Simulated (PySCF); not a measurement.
# C8H13FS: results and run times by method

C8H13FS (SMILES CSC1C(C)(F)C12CCC2) has 23 atoms, and is taken here as neutral and with spin multiplicity 1. An NMR calculation at the PBE0/pcSseg-1 level (242 basis functions) needed 51 s in PySCF, on 1 thread of an AMD EPYC 7B13 (Zen 3). Every run below took under a minute.

Neighbour distances: C–S 1.79 to 1.82 Å, C–F 1.38 Å, C–C 1.49 to 1.54 Å, C–H 1.08 to 1.09 Å. NMR calculations, computed with PySCF 2.14.0 (with in-house routines). Settings: pcSseg-1 (242 functions); density fitting. Hardware for each run: 1 thread of an AMD EPYC 7B13 (Zen 3).

| Method | Mean C shielding (ppm) | Mean H shielding (ppm) | HOMO–LUMO gap (eV) | Wall time | Notes |
| --- | --- | --- | --- | --- | --- |
| KT3 | 150.6 | 29.58 | 5.09 | 29 s | continuum solvent, acetone |
| PBE0 | 154.5 | 29.62 | 7.25 | 51 s | continuum solvent, chloroform |

No cost ratio is given, since the runs differ in settings.

Times are wall-clock times, each measured once on a shared host, where other jobs can slow it. Results belong to these settings; their convergence is not shown here.
